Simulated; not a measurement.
C2H8KNSn at 2 levels of theory: results, times and hardware

C2H8KNSn has 13 atoms, and is taken here as neutral and with spin multiplicity 1. A run at the r²SCAN-D4/def2-SVP level (132 basis functions) needed 3.6 s, on 2 threads of an Arm Neoverse V2.

Neighbour distances include: K–Sn 3.20 Å, Sn–N 2.24 Å, K–N 2.60 Å, K–C 3.48 Å. Single points, computed with an electronic-structure code. Each run used 2 threads of an Arm Neoverse V2.

Method     Basis                     Energy (hartree)  Wall time  Notes
r²SCAN-D4  def2-SVP (132 functions)  −949.79294        3.6 s      no search from other starts; core potential
HF         STO-3G (63 functions)     −6689.58279       0.69 s

No cost ratio is given, since the runs differ in settings.

The r²SCAN-D4/def2-SVP run was launched with:
    dft run input.yaml --threads 2 --pin off --max-ram 4350MiB --events-out events.jsonl --progress --plain --runs-dir runs

Times are wall-clock times, each measured once on a host shared with other jobs, which makes it rough. The times of the program are those of a development build of December 2026. Unless noted, its times include a search for a lower state from other starts. The results hold for the settings shown, and need not be converged.
